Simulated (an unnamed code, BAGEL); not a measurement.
# C2H3FOSi at 2 levels of theory: results, times and hardware

C2H3FOSi has 8 atoms, and is taken here with a charge of +1 and with spin multiplicity 2. A run at the r²SCAN-D3(BJ)/x2c-TZVPPall level (208 basis functions) finished in 13 s in the unnamed code, on 2 threads of an Arm Neoverse V1.

Neighbour distances include: Si–F 1.58 Å, Si–O 1.70 Å, Si–C 1.82 to 2.12 Å, C–O 1.38 Å. Single point, run with the unnamed code. Settings: x2c-TZVPPall (208 functions); unrestricted. r²SCAN-D3(BJ) took 13 s on 2 threads of an Arm Neoverse V1. Result: energy −543.02913 hartree.

The geometry is the same as above. Single point, computed with BAGEL 1.2.2. Settings: def2-SVP (89 functions); restricted open-shell; density fitting with qzvpp-jkfit. HF took 4.2 s on 1 thread of an Arm Neoverse V2. Result: energy −540.13903 hartree.

The r²SCAN-D3(BJ)/x2c-TZVPPall run was launched with `dft run in.yaml --threads 2 --pin off --events-out ev --progress --plain --max-ram 4352MiB`.

Each time is the wall time of a single run on a shared host, where other jobs can slow it. The unnamed code was a development build of December 2026, and later builds may differ in speed. Unless noted, its times include a search for a lower state from other starts. Results belong to these settings; their convergence is not shown here.
